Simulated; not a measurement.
How long does B3LYP take for C2H5NO2?

C2H5NO2 (SMILES CN.O=C=O) has 10 atoms, and is taken here as neutral and with spin multiplicity 1. A geometry optimisation at the B3LYP-D4/def2-TZVPP level (225 basis functions) took 5.3 min, on 4 threads of an AMD EPYC (Zen 3). Every run below took under ten minutes.

Neighbour distances at the start: C–O 1.18 Å, C–N 1.46 Å, N–H 1.03 Å, C–H 1.11 to 1.12 Å. No bond of normal length joins CH5N and CO2, which come within 2.69 Å. Geometry optimisations, run with an electronic-structure code. Each run used 4 threads of an AMD EPYC (Zen 3).

Method     Basis                       Energy (hartree)  Dipole (D)  Wall time
PBE-D4     def2-SVP (95 functions)     −283.92043        2.28        83 s
r²SCAN-D4  def2-TZVPP (225 functions)  −284.42249        1.98        5.5 min
HF         6-31G* (85 functions)       −282.84948        2.02        3.7 min
B3LYP-D4   def2-TZVPP (225 functions)  −284.58576        1.92        5.3 min
PBE0-D4    def2-TZVPP (225 functions)  −284.25553        1.92        9.1 min

No ratio to PBE-D4/def2-SVP is drawn for r²SCAN-D4/def2-TZVPP, B3LYP-D4/def2-TZVPP or PBE0-D4/def2-TZVPP, since the runs differ in settings.

The B3LYP-D4/def2-TZVPP run was launched with:
    dft run input.yaml --threads 4 --pin off --max-ram 10240MiB --backend cpu --events-out ev --progress --plain --runs-dir out

Times are wall-clock times, each measured once on a shared host, where other jobs can slow it. The times of the program are those of a development build of December 2026. Unless noted, its times include a search for a lower state from other starts. The results hold for the settings shown, and need not be converged.
